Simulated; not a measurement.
# How long does r²SCAN take for TiP?

The system is a crystal of composition TiP. A run at the r²SCAN level (2 atoms, 20×20×20 k mesh) took 23 s, on 1 thread of an Intel Xeon 6975P-C (Granite Rapids). Every run below took under a minute.

Cell: 2 atoms, space group Fm-3m, edges of 3.526 Å, angles of 60°, 15.50 Å³ per atom. Single points with forces and stress, run with an electronic-structure code. Settings: no spin polarisation. Each one ran with 1 thread of an Intel Xeon 6975P-C (Granite Rapids).

| Method | Basis | k mesh | Gap (eV) | Pressure (GPa) | Wall time | Notes |
| --- | --- | --- | --- | --- | --- | --- |
| LDA | PAW, 420 eV | 20×20×20 | none | −8.1 | 16 s | also bands on a path, DOS, Bader charges, populations and fields on a grid |
| PBE | PAW, 420 eV | 6×6×6 | none | −0.2 | 0.41 s |  |
| r²SCAN | PAW, 500 eV | 20×20×20 | none | −0.3 | 23 s | also bands on a path, DOS, Bader charges, populations and fields on a grid |

No ratio to PBE is drawn for r²SCAN, since the runs differ in settings.

The r²SCAN run was launched with `dft run input.yaml --threads 1 --pin off --max-ram 3072MiB --backend cpu --events-out ev --progress --plain --runs-dir out`.

Times are wall-clock times, each measured once on a host shared with other jobs, which makes it rough. The times of the program are those of a development build of December 2026. The results hold for the settings shown, and need not be converged.
